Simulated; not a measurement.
# What PBE and PBE0 cost for C2H5Br3NNb

C2H5Br3NNb has 12 atoms, and is taken here with a charge of −1 and with spin multiplicity 2. A run at the PBE0-D4/def2-SVP level (194 basis functions) finished in 29 s, on 4 threads of an Arm Neoverse V2.

Neighbour distances include: Nb–Br 2.46 Å, Nb–N 1.74 Å, C–N 1.43 Å, C–C 1.53 Å. Single points, run with an electronic-structure code. Settings: def2-SVP (194 functions); unrestricted; no search from other starts; core potential. Each one ran with 4 threads of an Arm Neoverse V2.
- PBE-D4 (started from an earlier run): 29 s; energy −7911.37347 hartree
- r²SCAN-D4 (started from an earlier run): 47 s; energy −7912.60955 hartree
- PBE0-D4: 29 s; energy −7911.62222 hartree

No ratio to PBE-D4 is drawn for r²SCAN-D4 or PBE0-D4, because of different settings or a start from an earlier run. The highest filled level lies above zero in at least one run, where the extra charge is then held only by the finite basis.

The PBE0-D4 run was launched with `dft run in.yaml --threads 4 --pin off --events-out ev --progress --plain --max-ram 4787MiB`.

Times are wall-clock times, each measured once on a shared host, where other jobs can slow it. The times of the program are those of a development build of December 2026. Results belong to these settings; their convergence is not shown here.
